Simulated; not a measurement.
# What PBE and PBE0 cost for Cd7Te7

Cd7Te7 has 14 atoms, and is taken here with a charge of −1 and with spin multiplicity 2. A run at the PBE0-D4/def2-TZVP level (630 basis functions) needed 9.0 s, on one NVIDIA H100 GPU and 2 threads of an AMD EPYC 7R13 (Zen 3), building on an earlier run. Every run below took under ten seconds.

Neighbour distances: Cd–Te 2.66 to 3.35 Å, Cd–Cd 3.22 to 3.33 Å. Single points, run with an electronic-structure code. Settings: def2-TZVP (630 functions); unrestricted; no search from other starts; density fitting; core potential; started from an earlier run. Each one ran with one NVIDIA H100 GPU and 2 threads of an AMD EPYC 7R13 (Zen 3).

| Method | Energy (hartree) | Wall time |
| --- | --- | --- |
| PBE-D4 | −3051.32738 | 5.5 s |
| PBE0-D4 | −3051.38155 | 9.0 s |

No ratio is drawn from the two times, because of a start from an earlier run.

The PBE0-D4 run was launched with `dft run in.yaml --threads 2 --pin off --events-out ev --progress --plain --max-ram 31744MiB --backend cuda --devices 0, --max-vram 18GiB`.

Times are wall-clock times, each measured once on a shared host, where other jobs can slow it. Other jobs may have used the GPU too. The program was a development build of December 2026, and later builds may differ in speed. Results belong to these settings; their convergence is not shown here.
